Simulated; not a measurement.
# How long does PBE0 take for Pt3B?

Pt3B has 4 atoms, and is taken here with a charge of +1 and with spin multiplicity 3, which need not be its ground state. A run at the PBE0-D4/def2-TZVP level (151 basis functions) took 25 s, on 4 threads of an Arm Neoverse V1. Every run below took under a minute.

Neighbour distances: Pt–Pt 2.65 Å, Pt–B 1.88 to 2.01 Å. Single points, run with an electronic-structure code. Settings: def2-TZVP (151 functions); unrestricted; no search from other starts; core potential. Hardware for each run: 4 threads of an Arm Neoverse V1.

| Method | Energy (hartree) | Wall time | Notes |
| --- | --- | --- | --- |
| PBE-D4 | −382.77310 | 11 s | started from an earlier run |
| r²SCAN-D4 | −382.79600 | 31 s | started from an earlier run |
| PBE0-D4 | −382.57830 | 25 s |  |

No ratio to PBE-D4 is drawn for r²SCAN-D4 or PBE0-D4, because of different settings or a start from an earlier run.

The PBE0-D4 run was launched with `dft run in.yaml --threads 4 --pin off --events-out ev --progress --plain --max-ram 3916MiB`.

Times are wall-clock times, each measured once on a host shared with other jobs, which makes it rough. The times of the program are those of a development build of December 2026. Results belong to these settings; their convergence is not shown here.
